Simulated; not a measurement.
# Timings for LuI3: PBE, HSE06 and more

The system is a crystal of composition LuI3. A run at the HSE06 level (8 atoms, 3×3×4 k mesh) finished in 7.4 min, on 4 threads of an Arm Neoverse V1. Every run below took under ten minutes.

Cell: 8 atoms, space group P6_3/mmc, edges of 10.503, 10.503 and 3.909 Å, angles of 90°, 90° and 120°, 46.68 Å³ per atom. Single points with forces, stress and bands on a path, run with an electronic-structure code. Settings: no spin polarisation. Each one ran with 4 threads of an Arm Neoverse V1.
- PBE (plane waves to 420 eV with PAW; 6×6×6 mesh; also fields on a grid): 63 s; gap 1.87 eV, pressure 0.9 GPa, largest force 0.066 eV/Å
- r²SCAN (plane waves to 500 eV with PAW; 6×6×6 mesh; also fields on a grid): 60 s; gap 2.24 eV, pressure 0.6 GPa, largest force 0.005 eV/Å
- HSE06 (plane waves to 420 eV with PAW; 3×3×4 mesh): 7.4 min; gap 2.82 eV, pressure 0.8 GPa, largest force 0.008 eV/Å
- PBE0 (plane waves to 420 eV with PAW; 3×3×4 mesh): 7.2 min; gap 3.53 eV, pressure 0.8 GPa, largest force 0.005 eV/Å

No ratio to PBE is drawn for r²SCAN, HSE06 or PBE0, since the runs differ in settings.

Starting cell: 8 atoms, space group P6_3/mmc, edges of 11.125, 11.125 and 3.915 Å, angles of 90°, 90° and 120°, 52.46 Å³ per atom. Relaxations of cell and atoms, run with an electronic-structure code. Settings: no spin polarisation.
- PBE-D3(BJ) (plane waves to 420 eV with PAW; 6×6×6 mesh; also fields on a grid): 3.4 min on 4 threads of an Arm Neoverse V1; relaxed volume 45.84 Å³/atom, gap 1.80 eV
- r²SCAN (plane waves to 500 eV with PAW; 3×3×8 mesh): 6.9 min on 1 thread of an Arm Neoverse V1; relaxed volume 52.46 Å³/atom, gap 2.56 eV

No ratio is drawn from the two times, since the runs differ in hardware and settings.

The HSE06 run was launched with `dft run input.yaml --threads 4 --pin off --max-ram 5529MiB --backend cpu --events-out ev --progress --plain --runs-dir out`.

Each time is the wall time of a single run on a shared host, where other jobs can slow it. The times of the program are those of a development build of December 2026. Gaps are read on the k mesh, which can miss the band edges. Results belong to these settings; their convergence is not shown here.
